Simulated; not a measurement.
# InHF2 at 10 levels of theory: results, times and hardware

InHF2 has 4 atoms, and is taken here with a charge of −1 and with spin multiplicity 2. A run at the RPA@PBE/def2-TZVPP level (126 basis functions) needed 7.5 s, on 1 thread of an Arm Neoverse V1.

Neighbour distances: In–F 2.03 Å, In–H 1.82 Å. Single points, computed with an electronic-structure code. Settings: def2-TZVPP (126 functions); unrestricted; core potential. Each one ran with 1 thread of an Arm Neoverse V1.

| Method | Energy (hartree) | Correlation energy (hartree) | Wall time | Notes |
| --- | --- | --- | --- | --- |
| PBE | −390.42628 | – | 3.9 s |  |
| SVWN5 | −389.03144 | – | 2.0 s |  |
| r²SCAN | −390.60611 | – | 8.7 s |  |
| HF | −388.84618 | – | 2.2 s |  |
| B3LYP | −390.68696 | – | 4.8 s |  |
| PBE0-D4 | −390.42104 | – | 4.8 s |  |
| ωB97M-V | −390.50894 | – | 20 s |  |
| B2PLYP | −390.29441 | – | 8.4 s | 6 frozen orbitals |
| MP2 | −389.64173 | −0.79553 | 3.9 s | 6 frozen orbitals |
| RPA@PBE | −389.96312 | −1.17771 | 7.5 s | 6 frozen orbitals |

No ratio to PBE is drawn for the higher levels, because of searches for a lower state.

The RPA@PBE run was launched with `dft run input.yaml --threads 1 --pin off --max-ram 3480MiB --events-out events.jsonl --progress --plain --runs-dir runs`.

Times are wall-clock times, each measured once on a host shared with other jobs, which makes it rough. The program was a development build of December 2026, and later builds may differ in speed. Unless noted, its times include a search for a lower state from other starts. The results hold for the settings shown, and need not be converged.
